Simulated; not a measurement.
# The cost of calculations on C2H2GeSi

C2H2GeSi (SMILES [C]1=[C]2[SiH2][Ge]=12) has 6 atoms, and is taken here as neutral and with spin multiplicity 1. A run at the r²SCAN-D4/def2-SVP level (88 basis functions) needed 2.5 s, on 2 threads of an Intel Xeon at 2.5 GHz (Skylake/Cascade Lake).

Neighbour distances include: Ge–Si 2.50 Å, Ge–C 2.05 to 2.15 Å, Si–C 1.84 Å, C–C 1.29 Å. Single points, run with an electronic-structure code. Each run used 2 threads of an Intel Xeon at 2.5 GHz (Skylake/Cascade Lake).

| Method | Basis | Energy (hartree) | Wall time | Notes |
| --- | --- | --- | --- | --- |
| r²SCAN-D4 | def2-SVP (88 functions) | −2443.29776 | 2.5 s | no search from other starts |
| HF | STO-3G (39 functions) | −2413.14085 | 0.58 s |  |

No cost ratio is given, since the runs differ in settings.

The r²SCAN-D4/def2-SVP run was launched with `dft run input.yaml --threads 2 --pin off --max-ram 4350MiB --events-out events.jsonl --progress --plain --runs-dir runs`.

Times are wall-clock times, each measured once on a host shared with other jobs, which makes it rough. The times of the program are those of a development build of December 2026. Unless noted, its times include a search for a lower state from other starts. The results hold for the settings shown, and need not be converged.
